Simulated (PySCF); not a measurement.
# The cost of calculations on C5H14SSi2

C5H14SSi2 (SMILES C=C[SiH](C)S[SiH](C)C) has 22 atoms, and is taken here as neutral and with spin multiplicity 1. A run at the PBE0/def2-SVP level (194 basis functions) needed 14 s in PySCF, on 1 thread of an Arm Neoverse V2. Every run below took under a minute.

Neighbour distances include: Si–S 2.16 Å, Si–C 1.89 to 1.90 Å, C–C 1.32 Å, Si–H 1.47 Å. NMR calculation, run with PySCF 2.14.0 (with in-house routines). Settings: 6-31G* (152 functions); density fitting. ωB97X-D took 27 s on 1 thread of an Arm Neoverse V2. Result: mean C shielding 144.3 ppm, mean H shielding 30.24 ppm, HOMO–LUMO gap 10.29 eV.

The geometry is the same as above. Single point, run with PySCF 2.14.0 (with in-house routines). Settings: def2-SVP (194 functions); density fitting. PBE0 took 14 s on 1 thread of an Arm Neoverse V2. Result: energy −1175.12557 hartree, HOMO–LUMO gap 6.57 eV, dipole 1.51 D.

Times are wall-clock times, each measured once on a host shared with other jobs, which makes it rough. The results hold for the settings shown, and need not be converged.
